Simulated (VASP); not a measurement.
# MgZn15Si16P32 at 2 levels of theory: results, times and hardware

The system is a periodic cell of composition MgZn15Si16P32. A run at the HSE06 level (64 atoms, 1×1×1 k mesh) took 4.8 min in VASP, on one NVIDIA H100 GPU and 1 MPI rank on an Intel Xeon Platinum 8481C (Sapphire Rapids).

Cell: 64 atoms, edges of 10.741, 10.744 and 10.444 Å, angles of 90°, 18.83 Å³ per atom. Single points with forces and stress, run with VASP 6.6.1. Settings: no spin polarisation.
- PBEsol (plane waves to 500 eV with PAW (Mg, P, Si, Zn); 1×1×1 shifted mesh; symmetry off; also fields on a grid): 9.1 min with 1 MPI rank on an Intel Xeon; gap 1.80 eV, pressure 0.1 GPa, largest force 0.028 eV/Å
- HSE06 (plane waves to 520 eV with PAW (Mg, P, Si, Zn); 1×1×1 mesh; PRECFOCK = Fast): 4.8 min on one NVIDIA H100 GPU and 1 MPI rank on an Intel Xeon Platinum 8481C (Sapphire Rapids); gap 1.98 eV, pressure 1.9 GPa, largest force 0.546 eV/Å

No ratio is drawn from the two times, since the runs differ in hardware and settings. The time of HSE06 includes a first step with PBE, which took 51 s.

Each step of the HSE06 run was launched with `mpirun -np 1 vasp_gam > vasp.out`.

Times are wall-clock times, each measured once on a shared host, where other jobs can slow it. Other jobs may have used the GPU too. Gaps are read on the k mesh, which can miss the band edges. Results belong to these settings; their convergence is not shown here.
